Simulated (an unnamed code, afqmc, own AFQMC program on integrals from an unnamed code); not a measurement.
Si2H3 at 13 levels of theory: results, times and hardware

Si2H3 has 5 atoms, and is taken here as neutral and with spin multiplicity 2. A run at the CCSDT(Q)/cc-pVDZ level (51 basis functions) needed 42 s in the unnamed code, on 1 thread of an Arm Neoverse V2.

Neighbour distances: Si–Si 2.37 Å, Si–H 1.49 to 1.50 Å. The geometry need not be a minimum. Single points, run with the unnamed code. Settings: cc-pVDZ (51 functions); unrestricted.

Method    Energy (hartree)  Correlation energy (hartree)  Wall time  Hardware                         Notes
PBE       −580.37537        –                             4.4 s      1 thread, Arm Neoverse V2
r²SCAN    −580.62099        –                             6.5 s      1 thread, AMD EPYC 9R45 (Zen 5)
HF        −579.52791        –                             1.6 s      1 thread, Arm Neoverse V2
B3LYP     −580.72414        –                             5.5 s      1 thread, Arm Neoverse V2
BHLYP     −580.68270        –                             2.2 s      1 thread, Arm Neoverse V2
ωB97X-V   −580.58239        –                             14 s       1 thread, Arm Neoverse V2
B2PLYP    −580.42231        –                             3.2 s      1 thread, Arm Neoverse V2        10 frozen orbitals
MP2       −579.68736        −0.15945                      1.8 s      1 thread, Arm Neoverse V2        10 frozen orbitals; also forces
RPA@PBE   −579.86211        −0.35701                      4.9 s      1 thread, Arm Neoverse V2        10 frozen orbitals
CCSD(T)   −579.74131        −0.21376                      12 s       1 thread, Arm Neoverse V2        10 frozen orbitals; also forces
CCSDT(Q)  −579.74293        −0.21538                      42 s       1 thread, Arm Neoverse V2        10 frozen orbitals

No ratio to PBE is drawn for the higher levels, because of different hardware or settings or searches for a lower state. ⟨S²⟩ of the unrestricted determinant reaches 0.97, against 0.75 for a pure spin state. CCSDT(Q) lies 1.62 millihartree below CCSD(T). The T1 diagnostic reaches 0.062, so coupled cluster is less dependable here than usual.

The geometry is the same as above. Single point, computed with afqmc (an in-house AFQMC program). Settings: cc-pVDZ (51 functions); unrestricted; 11 correlated electrons; integrals made beforehand. AFQMC/HF (phaseless, with the HF trial state; statistical error 1.43 millihartree) result: energy −579.73979 hartree.

Another geometry was used too. Neighbour distances: Si–Si 2.36 Å, Si–H 1.44 to 1.51 Å. The geometry need not be a minimum. Single points, run with the unnamed code. Settings: cc-pVDZ (51 functions). Hardware for each run: 1 thread of an Arm Neoverse V2.

Method           Energy (hartree)  Wall time  Notes
PBE              −580.37283        2.5 s      unrestricted
SC-NEVPT2(11,7)  −579.66939        1.8 s      frozen core; restricted open-shell; also forces

No ratio is drawn from the two times, since the runs differ in settings.

The CCSDT(Q) run was launched with:
    dft run in.yaml --threads 1 --pin off --events-out ev --progress --plain --max-ram 2393MiB

Each time is the wall time of a single run on a shared host, where other jobs can slow it. The unnamed code was a development build of December 2026, and later builds may differ in speed. Unless noted, its times include a search for a lower state from other starts. Results belong to these settings; their convergence is not shown here.
